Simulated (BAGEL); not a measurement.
# The cost of calculations on ScHOClF

ScHOClF (SMILES [OH][Sc]([F])[Cl]) has 5 atoms, and is taken here as neutral and with spin multiplicity 1. A run at the B3LYP/def2-SVPD level (115 basis functions) needed 14 s in BAGEL, on 1 thread of an Intel Xeon Platinum 8488C (Sapphire Rapids). Every run below took under a minute.

Neighbour distances: Sc–Cl 2.31 Å, Sc–F 1.83 Å, Sc–O 1.84 Å, O–H 0.95 Å. Single points, computed with BAGEL 1.2.2. Settings: def2-SVPD (115 functions); density fitting with qzvpp-jkfit. Each one ran with 1 thread of an Intel Xeon Platinum 8488C (Sapphire Rapids).

| Method | Energy (hartree) | HOMO–LUMO gap (eV) | Dipole (D) | Wall time |
| --- | --- | --- | --- | --- |
| HF | −1394.04580 | 12.55 | 2.95 | 3.3 s |
| B3LYP | −1396.49974 | 5.72 | 2.93 | 14 s |
| PBE0 | −1395.94967 | 6.42 | 2.96 | 14 s |

At the same numerical settings on the same kind of machine, PBE0 took about 4.1 times as long as HF.

The B3LYP run was launched with `BAGEL_NUM_THREADS=1 BAGEL calc.json > calc.out`.

Times are wall-clock times, each measured once on a host shared with other jobs, which makes it rough. The results hold for the settings shown, and need not be converged.
